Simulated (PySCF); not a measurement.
C7H6N2: results and run times by method

C7H6N2 (SMILES C=NC1C=CC(C#N)=C1) has 15 atoms, and is taken here as neutral and with spin multiplicity 1. An NMR calculation at the PBE0/pcSseg-1 level (183 basis functions) finished in 27 s in PySCF, on 1 thread of an Intel Xeon Platinum 8488C (Sapphire Rapids). Every run below took under a minute.

Neighbour distances: C–N 1.15 to 1.44 Å, C–C 1.34 to 1.51 Å, C–H 1.07 to 1.10 Å. NMR calculations with field gradients, run with PySCF 2.14.0 (with in-house routines). Settings: density fitting. Each one ran with 1 thread of an Intel Xeon Platinum 8488C (Sapphire Rapids).

Method  Basis                     Mean C shielding (ppm)  Mean H shielding (ppm)  HOMO–LUMO gap (eV)  Wall time  Notes
OLYP    def2-SVP (156 functions)  71.1                    25.10                   3.29                33 s       also a triplet excitation
PBE0    pcSseg-1 (183 functions)  53.5                    24.71                   5.28                27 s

No cost ratio is given, since the runs differ in settings.

Times are wall-clock times, each measured once on a host shared with other jobs, which makes it rough. Results belong to these settings; their convergence is not shown here.
